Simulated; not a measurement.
# How long does r²SCAN take for PtZnP2Te3?

The system is a crystal of composition PtZnP2Te3. A run at the r²SCAN level (7 atoms, 8×8×4 k mesh) finished in 98 s, on 1 thread of an Intel Xeon at 2.5 GHz (Skylake/Cascade Lake).

Cell: 7 atoms, space group P4/mmm, edges of 4.023, 4.023 and 10.314 Å, angles of 90°, 23.85 Å³ per atom. Single points with forces and stress, computed with an electronic-structure code. Settings: no spin polarisation. Hardware for each run: 1 thread of an Intel Xeon at 2.5 GHz (Skylake/Cascade Lake).

| Method | Basis | k mesh | Gap (eV) | Pressure (GPa) | Largest force (eV/Å) | Wall time |
| --- | --- | --- | --- | --- | --- | --- |
| PBE | PAW, 420 eV | 6×6×2 | none | 0.3 | 0.109 | 22 s |
| r²SCAN | PAW, 500 eV | 8×8×4 | none | −1.3 | 0.132 | 98 s |

No ratio is drawn from the two times, since the runs differ in settings.

The r²SCAN run was launched with `dft run input.yaml --threads 1 --pin off --max-ram 2560MiB --backend cpu --events-out ev --progress --plain --runs-dir out`.

Each time is the wall time of a single run on a host shared with other jobs, which makes it rough. The program was a development build of December 2026, and later builds may differ in speed. The results hold for the settings shown, and need not be converged.
